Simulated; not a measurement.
# C2H10BNSi: results and run times by method

C2H10BNSi (SMILES CC([SiH3])BN) has 15 atoms, and is taken here as neutral and with spin multiplicity 1. A run at the r²SCAN-D4/def2-SVP level (124 basis functions) needed 2.3 s, on 2 threads of an Intel Xeon at 2.7 GHz. Every run below took under ten seconds.

Neighbour distances include: Si–C 1.91 Å, C–C 1.53 Å, B–N 1.38 Å, B–C 1.58 Å. Single points, computed with an electronic-structure code. Hardware for each run: 2 threads of an Intel Xeon at 2.7 GHz.

| Method | Basis | Energy (hartree) | Wall time | Notes |
| --- | --- | --- | --- | --- |
| r²SCAN-D4 | def2-SVP (124 functions) | −451.02916 | 2.3 s | no search from other starts |
| HF | STO-3G (39 functions) | −444.41553 | 0.35 s |  |

No cost ratio is given, since the runs differ in settings.

The r²SCAN-D4/def2-SVP run was launched with `dft run input.yaml --threads 2 --pin off --max-ram 4350MiB --events-out events.jsonl --progress --plain --runs-dir runs`.

Times are wall-clock times, each measured once on a host shared with other jobs, which makes it rough. The program was a development build of December 2026, and later builds may differ in speed. Unless noted, its times include a search for a lower state from other starts. Results belong to these settings; their convergence is not shown here.
